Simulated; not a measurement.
What PBE and r²SCAN cost for RhAg

The system is a crystal of composition RhAg. A run at the r²SCAN level (2 atoms, 11×11×11 k mesh) needed 22 s, on 1 thread of an Intel Xeon at 2.5 GHz (Skylake/Cascade Lake).

Cell: 2 atoms, space group Pm-3m, edges of 3.086 Å, angles of 90°, 14.70 Å³ per atom. Single points with forces, stress and bands on a path, run with an electronic-structure code. Settings: an 11×11×11 k mesh; no spin polarisation. Each one ran with 1 thread of an Intel Xeon at 2.5 GHz (Skylake/Cascade Lake).

Method  Basis              Gap (eV)  Pressure (GPa)  Wall time  Notes
PBE     all-electron LAPW  none      15.5            75 s
PBEsol  all-electron LAPW  none      5.8             96 s
r²SCAN  PAW, 500 eV        none      10.6            22 s       also field gradients

No ratio to PBE is drawn for r²SCAN, since the runs differ in settings. A busy host probably lengthened the run of PBEsol.

The r²SCAN run was launched with:
    dft run input.yaml --threads 1 --pin off --max-ram 2048MiB --backend cpu --events-out ev --progress --plain --runs-dir out

Each time is the wall time of a single run on a shared host, where other jobs can slow it. The program was a development build of December 2026, and later builds may differ in speed. Results belong to these settings; their convergence is not shown here.
